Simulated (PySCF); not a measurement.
C8H7BrO at 2 levels of theory: results, times and hardware

C8H7BrO (SMILES Cc1ccccc1C(=O)Br) has 17 atoms, and is taken here as neutral and with spin multiplicity 1. An NMR calculation at the PBE0/pcSseg-1 level (229 basis functions) finished in 53 s in PySCF, on 1 thread of an Arm Neoverse V2.

Neighbour distances: C–Br 1.99 Å, C–O 1.19 Å, C–C 1.39 to 1.50 Å, C–H 1.09 to 1.10 Å. NMR calculations, run with PySCF 2.14.0 (with in-house routines). Settings: pcSseg-1 (229 functions); density fitting. Each run used 1 thread of an Arm Neoverse V2.

Method  Mean C shielding (ppm)  Mean H shielding (ppm)  HOMO–LUMO gap (eV)  Wall time  Notes
PBE     50.3                    25.64                   3.53                63 s
PBE0    52.9                    25.55                   5.45                53 s       continuum solvent, cyclohexane

No cost ratio is given, since the runs differ in settings.

Each time is the wall time of a single run on a host shared with other jobs, which makes it rough. The results hold for the settings shown, and need not be converged.
